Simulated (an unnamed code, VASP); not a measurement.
# Sn16Ge16: results and run times by method

The system is an interface cell of composition Sn16Ge16. A run at the HSE06 level (32 atoms, 4×3×1 k mesh) finished in 93 s in the unnamed code, on one NVIDIA H100 GPU and 4 threads of an AMD EPYC 7R13 (Zen 3).

Cell: 32 atoms, edges of 4.013, 5.676 and 37.913 Å, angles of 90°. Single points with forces, populations and analysis of states, computed with the unnamed code. Settings: a 4×3×1 k mesh; no spin polarisation. Each run used one NVIDIA H100 GPU and 4 threads of an AMD EPYC 7R13 (Zen 3).

| Method | Basis | Gap (eV) | Largest force (eV/Å) | Wall time |
| --- | --- | --- | --- | --- |
| r²SCAN | PAW, 500 eV | none | 0.108 | 7.0 s |
| HSE06 | PAW, 420 eV | none | 0.140 | 93 s |

No ratio is drawn from the two times, since the runs differ in settings.

Another structure of this composition: 32 atoms, edges of 4.624, 6.540 and 33.617 Å, angles of 90°. Single point with forces, stress and fields on a grid, computed with VASP 6.6.1. Settings: plane waves to 410 eV with PAW (Ge_d, Sn_d); a 6×4×1 k mesh; no spin polarisation; PBEsol, with 1 MPI rank on an Intel Xeon. Result: no gap, largest force 0.013 eV/Å.

The HSE06 run was launched with `dft run in.yaml --threads 4 --pin off --max-ram 38950MiB --runs-dir r --events-out ev --progress --plain --backend cuda --devices 0, --max-vram 37GiB`.

Each time is the wall time of a single run on a shared host, where other jobs can slow it. Other jobs may have used the GPU too. The unnamed code was a development build of December 2026, and later builds may differ in speed. The results hold for the settings shown, and need not be converged.
